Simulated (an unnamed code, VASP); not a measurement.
# What PBE and G₀W₀@PBE cost for KH

The system is a crystal of composition KH. A run at the G₀W₀@PBE level (4 atoms, 6×6×2 k mesh) took 7.4 min in the unnamed code, on 2 threads of an Intel Xeon Platinum 8488C (Sapphire Rapids).

Cell: 4 atoms, space group P6_3/mmc, edges of 3.896, 3.896 and 6.864 Å, angles of 90°, 90° and 120°, 22.56 Å³ per atom. Single points, computed with the unnamed code. Settings: no spin polarisation.

| Method | Basis | k mesh | Gap (eV) | Pressure (GPa) | Correlation energy (eV/atom) | Wall time | Hardware | Notes |
| --- | --- | --- | --- | --- | --- | --- | --- | --- |
| PBE | PAW, 420 eV | 12×12×4 | 3.43 | 0.4 | – | 7.8 s | 2 threads, Intel Xeon at 2.5 GHz (Skylake/Cascade Lake) | also forces, stress and bands on a path |
| r²SCAN | PAW, 500 eV | 6×6×4 | 3.91 | 0.0 | – | 2.7 s | 2 threads, Arm Neoverse V1 | also forces and stress |
| HF | PAW, 420 eV | 6×6×4 | 11.02 | 1.9 | – | 3.3 min | 2 threads, Intel Xeon at 2.5 GHz (Skylake/Cascade Lake) | also forces, stress and bands on a path |
| HSE06 | PAW, 420 eV | 6×6×2 | 4.48 | 0.2 | – | 20 s | 4 threads, Arm Neoverse V2 | also forces, stress and bands on a path |
| HSE06 | PAW, 420 eV | 6×6×4 | 4.48 | 0.2 | – | 3.7 min | 2 threads, Intel Xeon at 2.5 GHz (Skylake/Cascade Lake) | also forces, stress, bands on a path and fields on a grid |
| PBE0 | PAW, 420 eV | 6×6×4 | 5.21 | 0.2 | – | 3.3 min | 2 threads, Intel Xeon at 2.5 GHz (Skylake/Cascade Lake) | also forces, stress, bands on a path and fields on a grid |
| RPA@PBE | norm-conserving potentials, 980 eV | 6×6×2 | – | – | −7.696 | 7.4 min | 1 × NVIDIA H100 + 2 threads, AMD EPYC 7R13 (Zen 3) | response to 209 eV, extrapolated |
| G₀W₀@HSE06 | PAW, 420 eV | 6×6×2 | 6.44 | – | – | 5.3 min | 2 threads, Intel Xeon Platinum 8488C (Sapphire Rapids) | 339 empty bands; screening to 140 eV; contour deformation |
| G₀W₀@LDA | PAW, 420 eV | 6×6×2 | 5.57 | – | – | 2.1 min | 2 threads, Intel Xeon Platinum 8488C (Sapphire Rapids) | 339 empty bands; screening to 140 eV; contour deformation |
| G₀W₀@PBE | PAW, 420 eV | 6×6×2 | 5.82 | – | – | 7.4 min | 2 threads, Intel Xeon Platinum 8488C (Sapphire Rapids) | 623 empty bands; screening to 210 eV; contour deformation |

No ratio to PBE is drawn for the higher levels, since the runs differ in hardware or settings. The 6.44 eV of G₀W₀@HSE06 is a quasiparticle gap; its starting point has 4.48 eV.

The starting cell is the same as above. Relaxation of cell and atoms, computed with the unnamed code. Further output: fields on a grid. Settings: plane waves to 420 eV with PAW; a 6×6×2 k mesh; no spin polarisation. HSE06 took 2.4 min on 2 threads of an Intel Xeon at 2.5 GHz (Skylake/Cascade Lake). Result: relaxed volume 22.85 Å³/atom, gap 4.46 eV.

Another cell: 4 atoms, space group P6_3/mmc, edges of 4.737, 4.737 and 5.624 Å, angles of 90°, 90° and 120°, 27.32 Å³ per atom. Single points with forces and stress, computed with VASP 6.6.1. Settings: a 6×6×4 k mesh; no spin polarisation.

| Method | Basis | Gap (eV) | Pressure (GPa) | Notes |
| --- | --- | --- | --- | --- |
| PBE | PAW (H, K_sv), 500 eV | 3.49 | 0.1 |  |
| r²SCAN | PAW (H, K_sv), 550 eV | 3.72 | 0.0 |  |
| r²SCANh | PAW (H, K_sv), 440 eV | 4.33 | −0.1 | also fields on a grid |

Starting cell: 4 atoms, space group P6_3/mmc, edges of 3.925, 3.925 and 6.939 Å, angles of 90°, 90° and 120°, 23.15 Å³ per atom. Relaxations of cell and atoms, run with the unnamed code. Settings: a 12×12×4 k mesh; no spin polarisation. Each one ran with 2 threads of an Intel Xeon at 2.5 GHz (Skylake/Cascade Lake).

| Method | Basis | Relaxed volume (Å³/atom) | Gap (eV) | Wall time |
| --- | --- | --- | --- | --- |
| LDA | PAW, 420 eV | 20.39 | 3.10 | 14 s |
| r²SCAN | PAW, 500 eV | 22.56 | 3.91 | 34 s |

No cost ratio is given, since the runs differ in settings.

The G₀W₀@PBE run was launched with `dft run input.yaml --threads 2 --pin off --max-ram 3686MiB --backend cpu --events-out ev --progress --plain --runs-dir out`.

Each time is the wall time of a single run on a host shared with other jobs, which makes it rough. Other jobs may have used the GPU too. The unnamed code was a development build of December 2026, and later builds may differ in speed. Gaps are read on the k mesh, which can miss the band edges. The results hold for the settings shown, and need not be converged.
